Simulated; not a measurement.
# CHBBrF at 6 levels of theory: results, times and hardware

CHBBrF has 5 atoms, and is taken here as neutral and with spin multiplicity 1. A run at the CCSD(T)/def2-TZVPP level (155 basis functions) needed 53 s, on 2 threads of an Arm Neoverse V1.

Neighbour distances: B–Br 1.83 Å, C–F 1.35 Å, B–C 1.40 Å, C–H 1.09 Å. Single points, computed with an electronic-structure code. Settings: def2-TZVPP (155 functions). Each one ran with 2 threads of an Arm Neoverse V1.

| Method | Energy (hartree) | Correlation energy (hartree) | HOMO–LUMO gap (eV) | Wall time | Notes |
| --- | --- | --- | --- | --- | --- |
| PBE-D4 | −2736.99961 | – | – | 2.1 s |  |
| r²SCAN-D4 | −2737.46824 | – | – | 4.1 s |  |
| B3LYP-D4 | −2737.60391 | – | – | 2.6 s |  |
| PBE0-D4 | −2737.09119 | – | 4.10 | 2.5 s |  |
| ωB97M-V | −2737.37199 | – | – | 9.0 s |  |
| CCSD(T) | −2735.80893 | −0.81303 | – | 53 s | 12 frozen orbitals |

At the same numerical settings on the same kind of machine, r²SCAN-D4 took about 2.0 times as long as PBE-D4, ωB97M-V about 4.4 times and CCSD(T) about 26 times.

The CCSD(T) run was launched with `dft run in.yaml --threads 2 --pin off --events-out ev --progress --plain --max-ram 4352MiB`.

Each time is the wall time of a single run on a shared host, where other jobs can slow it. The times of the program are those of a development build of December 2026. Unless noted, its times include a search for a lower state from other starts. The results hold for the settings shown, and need not be converged.
